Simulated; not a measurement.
The cost of calculations on CH6AlNSi

CH6AlNSi (SMILES C[Si]1=[NH+][AlH2-]1) has 10 atoms, and is taken here as neutral and with spin multiplicity 1. A run at the CCSD(T)/def2-SVP level (94 basis functions) needed 8.1 s, on 2 threads of an Intel Xeon at 2.5 GHz (Skylake/Cascade Lake). Every run below took under a minute.

Neighbour distances include: Al–Si 2.57 Å, Si–N 1.69 Å, Si–C 1.89 Å, Al–N 1.87 Å. Single points, run with an electronic-structure code. Each one ran with 2 threads of an Intel Xeon at 2.5 GHz (Skylake/Cascade Lake).

Method   Basis                       Energy (hartree)  Correlation energy (hartree)  Wall time  Notes
MP2      def2-TZVPP (230 functions)  −627.30327        −0.58068                      11 s       12 frozen orbitals
CCSD(T)  def2-SVP (94 functions)     −626.95675        −0.53440                      8.1 s      12 frozen orbitals

No ratio is drawn from the two times, since the runs differ in settings.

Neighbour distances at the start include: Al–Si 2.39 Å, Si–N 1.78 Å, Si–C 1.80 Å, Al–N 1.97 Å. Geometry optimisation, computed with an electronic-structure code. Settings: def2-SVP (94 functions). CAM-B3LYP-D4 took 42 s on 2 threads of an Arm Neoverse V1. Result: energy −628.12166 hartree, dipole 1.00 D.

Another geometry was used too. Neighbour distances include: Al–Si 2.48 Å, Si–N 1.72 Å, Si–C 1.93 Å, Al–N 1.85 Å. Single point, run with an electronic-structure code. Settings: def2-SVP (94 functions); no search from other starts. r²SCAN-D4 took 2.7 s on 2 threads of an Intel Xeon at 2.5 GHz (Skylake/Cascade Lake). Result: energy −628.03761 hartree, HOMO–LUMO gap 3.77 eV.

The CCSD(T)/def2-SVP run was launched with:
    dft run input.yaml --threads 2 --pin off --max-ram 4350MiB --events-out events.jsonl --progress --plain --runs-dir runs

Times are wall-clock times, each measured once on a host shared with other jobs, which makes it rough. The times of the program are those of a development build of December 2026. Unless noted, its times include a search for a lower state from other starts. The results hold for the settings shown, and need not be converged.
